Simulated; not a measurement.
C3H7Mg: results and run times by method

C3H7Mg has 11 atoms, and is taken here with a charge of +1 and with spin multiplicity 1. A run at the r²SCAN-D4/def2-SVP level (95 basis functions) finished in 1.3 s, on 2 threads of an Arm Neoverse V2. Every run below took under ten seconds.

Neighbour distances: Mg–C 2.08 Å, C–C 1.33 Å, C–H 1.09 Å. No bond of normal length joins CH3Mg and C2H4, which come within 2.80 Å. Single points, run with an electronic-structure code. Hardware for each run: 2 threads of an Arm Neoverse V2.

Method     Basis                    Energy (hartree)  Wall time  Notes
r²SCAN-D4  def2-SVP (95 functions)  −318.05937        1.3 s      no search from other starts
HF         STO-3G (31 functions)    −313.22055        0.10 s

No ratio is drawn from the two times, since the runs differ in settings.

The r²SCAN-D4/def2-SVP run was launched with:
    dft run input.yaml --threads 2 --pin off --max-ram 4350MiB --events-out events.jsonl --progress --plain --runs-dir runs

Each time is the wall time of a single run on a host shared with other jobs, which makes it rough. The program was a development build of December 2026, and later builds may differ in speed. Unless noted, its times include a search for a lower state from other starts. Results belong to these settings; their convergence is not shown here.
